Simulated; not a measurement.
# Timings for C6H6F3: HF and r²SCAN

C6H6F3 (SMILES C[CH+]C=CC(F)=C(F)F) has 15 atoms, and is taken here with a charge of +1 and with spin multiplicity 1. A run at the r²SCAN-D4/def2-SVP level (156 basis functions) needed 2.4 s, on 2 threads of an Intel Xeon Platinum 8488C (Sapphire Rapids). Every run below took under ten seconds.

Neighbour distances: C–F 1.29 to 1.33 Å, C–C 1.37 to 1.44 Å, C–H 1.08 to 1.10 Å. Single points, run with an electronic-structure code. Hardware for each run: 2 threads of an Intel Xeon Platinum 8488C (Sapphire Rapids).

| Method | Basis | Energy (hartree) | Wall time | Notes |
| --- | --- | --- | --- | --- |
| r²SCAN-D4 | def2-SVP (156 functions) | −530.77677 | 2.4 s | no search from other starts |
| HF | STO-3G (51 functions) | −521.75861 | 0.32 s |  |

No cost ratio is given, since the runs differ in settings.

The r²SCAN-D4/def2-SVP run was launched with `dft run input.yaml --threads 2 --pin off --max-ram 5220MiB --events-out events.jsonl --progress --plain --runs-dir runs`.

Each time is the wall time of a single run on a shared host, where other jobs can slow it. The program was a development build of December 2026, and later builds may differ in speed. Unless noted, its times include a search for a lower state from other starts. The results hold for the settings shown, and need not be converged.
